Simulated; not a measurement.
# Timings for Mo17Se36: PBE, HSE06 and more

The system is a supercell of composition Mo17Se36. A run at the HSE06 level (53 atoms, 1×1×1 shifted k mesh) needed 3.2 min, on one NVIDIA H100 GPU and 2 threads of an AMD EPYC 7R13 (Zen 3), building on an earlier run. Every run below took under five minutes.

Cell: 53 atoms, edges of 9.744, 9.744 and 12.743 Å, angles of 90°, 90° and 120°, 19.77 Å³ per atom. Single points with forces, computed with an electronic-structure code. Settings: plane waves to 420 eV with PAW (an earlier set); spin-polarised; total moment held. Hardware for each run: one NVIDIA H100 GPU and 2 threads of an AMD EPYC 7R13 (Zen 3).
- LDA (1×1×1 shifted mesh): 15 s; gap 0.11 eV, largest force 0.453 eV/Å, net moment 2.00 μB
- PBE (2×2×2 shifted mesh; started from an earlier run; also populations, field gradients and analysis of states): 2.2 min; gap 0.03 eV, largest force 0.354 eV/Å, net moment 2.00 μB
- HSE06 (1×1×1 shifted mesh; started from an earlier run; also populations, field gradients and analysis of states): 3.2 min; largest force 0.601 eV/Å

No ratio to PBE is drawn for HSE06, since the runs differ in settings. At one k point in this cell, the results of HSE06 may be off.

Times are wall-clock times, each measured once on a host shared with other jobs, which makes it rough. Other jobs may have used the GPU too. The times of the program are those of a development build of December 2026. With spin, its times can include a search for a lower state. Gaps lie between the cell's highest filled and lowest empty level on the k mesh. The 1×1×1 mesh is coarse, and a denser one would cost more. The results hold for the settings shown, and need not be converged.
